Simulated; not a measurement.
# C5H7AlO at 2 levels of theory: results, times and hardware

C5H7AlO (SMILES [CH+]1[CH-][O+]2[CH+][CH-][CH]1[AlH2-]2) has 14 atoms, and is taken here as neutral and with spin multiplicity 1. A run at the r²SCAN-D4/def2-SVP level (137 basis functions) finished in 1.9 s, on 4 threads of an Arm Neoverse V1.

Neighbour distances include: Al–O 2.02 Å, Al–C 2.13 Å, C–O 1.41 Å, C–C 1.33 to 1.48 Å. Single points, computed with an electronic-structure code. Hardware for each run: 4 threads of an Arm Neoverse V1.

| Method | Basis | Energy (hartree) | Wall time | Notes |
| --- | --- | --- | --- | --- |
| r²SCAN-D4 | def2-SVP (137 functions) | −511.86330 | 1.9 s | no search from other starts |
| HF | STO-3G (46 functions) | −503.89146 | 0.20 s |  |

No cost ratio is given, since the runs differ in settings.

The r²SCAN-D4/def2-SVP run was launched with `dft run input.yaml --threads 4 --pin off --max-ram 7830MiB --events-out events.jsonl --progress --plain --runs-dir runs`.

Each time is the wall time of a single run on a host shared with other jobs, which makes it rough. The times of the program are those of a development build of December 2026. Unless noted, its times include a search for a lower state from other starts. The results hold for the settings shown, and need not be converged.
